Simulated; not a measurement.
C4H3Cl2FS at 4 levels of theory: results, times and hardware

C4H3Cl2FS (SMILES FC(Cl)(C=C=S)CCl) has 11 atoms, and is taken here as neutral and with spin multiplicity 1. A run at the CCSD(T)/def2-SVP level (139 basis functions) needed 27 s, on 4 threads of an Arm Neoverse V2.

Neighbour distances include: C–Cl 1.79 to 1.83 Å, C–S 1.56 Å, C–F 1.37 Å, C–C 1.32 to 1.53 Å. Single points, computed with an electronic-structure code. Each one ran with 4 threads of an Arm Neoverse V2.

Method   Basis                       Energy (hartree)  Correlation energy (hartree)  HOMO–LUMO gap (eV)  Dipole (D)  Wall time  Notes
PBE0     def2-SVPD (208 functions)   −1571.32647       –                             4.23                1.54        6.3 s      also forces
MP2      def2-TZVPP (323 functions)  −1570.69557       −1.43520                      –                   –           12 s       20 frozen orbitals
CCSD(T)  def2-SVP (139 functions)    −1569.71545       −1.20787                      –                   –           27 s       20 frozen orbitals

No ratio to PBE0/def2-SVPD is drawn for MP2/def2-TZVPP or CCSD(T)/def2-SVP, since the runs differ in settings.

Another geometry was used too. Neighbour distances include: C–Cl 1.78 to 1.83 Å, C–S 1.55 Å, C–F 1.36 Å, C–C 1.30 to 1.52 Å. Single point, run with an electronic-structure code. Settings: def2-SVP (139 functions); no search from other starts. r²SCAN-D4 took 2.2 s on 4 threads of an Arm Neoverse V2. Result: energy −1571.79952 hartree.

The CCSD(T)/def2-SVP run was launched with:
    dft run input.yaml --threads 4 --pin off --max-ram 7830MiB --events-out events.jsonl --progress --plain --runs-dir runs

Each time is the wall time of a single run on a host shared with other jobs, which makes it rough. The times of the program are those of a development build of December 2026. Unless noted, its times include a search for a lower state from other starts. Results belong to these settings; their convergence is not shown here.
